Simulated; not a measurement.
# Ru3Sn7: results and run times by method

The system is a crystal of composition Ru3Sn7. A relaxation of cell and atoms at the r²SCAN level (20 atoms, 6×6×6 k mesh) finished in 3.9 min, on 4 threads of an Arm Neoverse V1.

Starting cell: 20 atoms, space group Im-3m, edges of 8.146 Å, angles of 109.5°, 20.80 Å³ per atom. Relaxations of cell and atoms, computed with an electronic-structure code. Settings: a 6×6×6 k mesh; no spin polarisation.

| Method | Basis | Relaxed volume (Å³/atom) | Gap (eV) | Wall time | Hardware | Notes |
| --- | --- | --- | --- | --- | --- | --- |
| PBE | PAW, 420 eV | 21.25 | none | 5.2 min | 1 thread, Intel Xeon 6975P-C (Granite Rapids) | also fields on a grid |
| r²SCAN | PAW, 500 eV | 20.74 | none | 3.9 min | 4 threads, Arm Neoverse V1 |  |

No cost ratio is given, since the runs differ in hardware and settings.

The r²SCAN run was launched with `dft run input.yaml --threads 4 --pin off --max-ram 8192MiB --backend cpu --events-out ev --progress --plain --runs-dir out`.

Times are wall-clock times, each measured once on a shared host, where other jobs can slow it. The program was a development build of December 2026, and later builds may differ in speed. The results hold for the settings shown, and need not be converged.
